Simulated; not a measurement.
# Timings for Li2Si: PBE and r²SCAN

The system is a crystal of composition Li2Si. A relaxation of cell and atoms at the r²SCAN level (3 atoms, 6×6×6 k mesh) finished in 8.5 s, on 1 thread of an Arm Neoverse V2. Every run below took under ten seconds.

Starting cell: 3 atoms, space group Fm-3m, edges of 4.124 Å, angles of 60°, 16.53 Å³ per atom. Relaxations of cell and atoms, computed with an electronic-structure code. Settings: a 6×6×6 k mesh; no spin polarisation. Each run used 1 thread of an Arm Neoverse V2.
- PBE (plane waves to 420 eV with PAW): 2.4 s; relaxed volume 18.69 Å³/atom, no gap
- r²SCAN (plane waves to 500 eV with PAW): 8.5 s; relaxed volume 18.84 Å³/atom, no gap

No cost ratio is given, since the runs differ in settings.

The r²SCAN run was launched with `dft run input.yaml --threads 1 --pin off --max-ram 3072MiB --backend cpu --events-out ev --progress --plain --runs-dir out`.

Times are wall-clock times, each measured once on a shared host, where other jobs can slow it. The times of the program are those of a development build of December 2026. Results belong to these settings; their convergence is not shown here.
